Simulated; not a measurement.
COS2Te at 4 levels of theory: results, times and hardware

COS2Te (SMILES O=c1s[te]s1) has 5 atoms, and is taken here as neutral and with spin multiplicity 1. A run at the MP2/def2-TZVPP level (196 basis functions) needed 11 s, on 1 thread of an Arm Neoverse V1.

Neighbour distances: Te–S 2.49 Å, C–S 1.80 Å, C–O 1.21 Å. Single points, run with an electronic-structure code. Settings: core potential. Each one ran with 1 thread of an Arm Neoverse V1.

Method   Basis                       Energy (hartree)  Correlation energy (hartree)  HOMO–LUMO gap (eV)  Dipole (D)  Wall time  Notes
PBE0     def2-TZVPD (228 functions)  −1177.44686       –                             3.19                3.66        21 s       also forces
MP2      def2-TZVPP (196 functions)  −1176.04581       −1.18209                      –                   –           11 s       16 frozen orbitals
CCSD(T)  def2-SVP (90 functions)     −1175.16770       −0.73776                      –                   –           13 s       16 frozen orbitals

No ratio to PBE0/def2-TZVPD is drawn for MP2/def2-TZVPP or CCSD(T)/def2-SVP, since the runs differ in settings.

Another geometry was used too. Neighbour distances: Te–S 2.42 Å, C–S 1.78 Å, C–O 1.19 Å. Single point, computed with an electronic-structure code. Settings: def2-SVP (90 functions); no search from other starts; core potential. r²SCAN-D4 took 3.3 s on 1 thread of an Arm Neoverse V1. Result: energy −1177.40947 hartree.

The MP2/def2-TZVPP run was launched with:
    dft run input.yaml --threads 1 --pin off --max-ram 2610MiB --events-out events.jsonl --progress --plain --runs-dir runs

Times are wall-clock times, each measured once on a host shared with other jobs, which makes it rough. The program was a development build of December 2026, and later builds may differ in speed. Unless noted, its times include a search for a lower state from other starts. The results hold for the settings shown, and need not be converged.
